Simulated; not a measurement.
# The cost of calculations on ZnSn30O64

The system is a supercell of composition ZnSn30O64 with a charge of −4 per cell. A run at the r²SCAN level (95 atoms, 1×1×1 k mesh) needed 3.1 s, on one NVIDIA H100 GPU and 4 threads of an AMD EPYC 7R13 (Zen 3). Every run below took under ten seconds.

Cell: 95 atoms, edges of 11.626, 11.626 and 13.654 Å, angles of 54°, 54° and 71.9°, 12.71 Å³ per atom. Single points with forces, computed with an electronic-structure code. Settings: no spin polarisation. Hardware for each run: one NVIDIA H100 GPU and 4 threads of an AMD EPYC 7R13 (Zen 3).

| Method | Basis | k mesh | Gap (eV) | Largest force (eV/Å) | Wall time |
| --- | --- | --- | --- | --- | --- |
| PBE | PAW (an earlier set), 420 eV | 1×1×1 shifted | none | 0.088 | 2.3 s |
| r²SCAN | PAW (an earlier set), 500 eV | 1×1×1 | none | 0.523 | 3.1 s |

No cost ratio is given, since the runs differ in settings.

Times are wall-clock times, each measured once on a host shared with other jobs, which makes it rough. Other jobs may have used the GPU too. The program was a development build of December 2026, and later builds may differ in speed. The 1×1×1 mesh is coarse, and a denser one would cost more. Results belong to these settings; their convergence is not shown here.
